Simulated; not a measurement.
# Timings for GaAlSiH3Cl: HF and r²SCAN

GaAlSiH3Cl has 7 atoms, and is taken here as neutral and with spin multiplicity 1. A run at the r²SCAN-D4/def2-SVP level (101 basis functions) finished in 5.7 s, on 1 thread of an Intel Xeon at 2.5 GHz (Skylake/Cascade Lake). Every run below took under ten seconds.

Neighbour distances include: Ga–Cl 2.49 Å, Al–Cl 2.16 Å, Al–Si 2.41 Å, Si–H 1.51 Å. Single points, run with an electronic-structure code. Hardware for each run: 1 thread of an Intel Xeon at 2.5 GHz (Skylake/Cascade Lake).
- r²SCAN-D4 (def2-SVP, 101 functions; no search from other starts): 5.7 s; energy −2918.12716 hartree, HOMO–LUMO gap 1.38 eV
- HF (STO-3G, 48 functions): 6.9 s; energy −2881.72985 hartree

No cost ratio is given, since the runs differ in settings.

The r²SCAN-D4/def2-SVP run was launched with `dft run input.yaml --threads 1 --pin off --max-ram 2610MiB --events-out events.jsonl --progress --plain --runs-dir runs`.

Each time is the wall time of a single run on a shared host, where other jobs can slow it. The times of the program are those of a development build of December 2026. Unless noted, its times include a search for a lower state from other starts. Results belong to these settings; their convergence is not shown here.
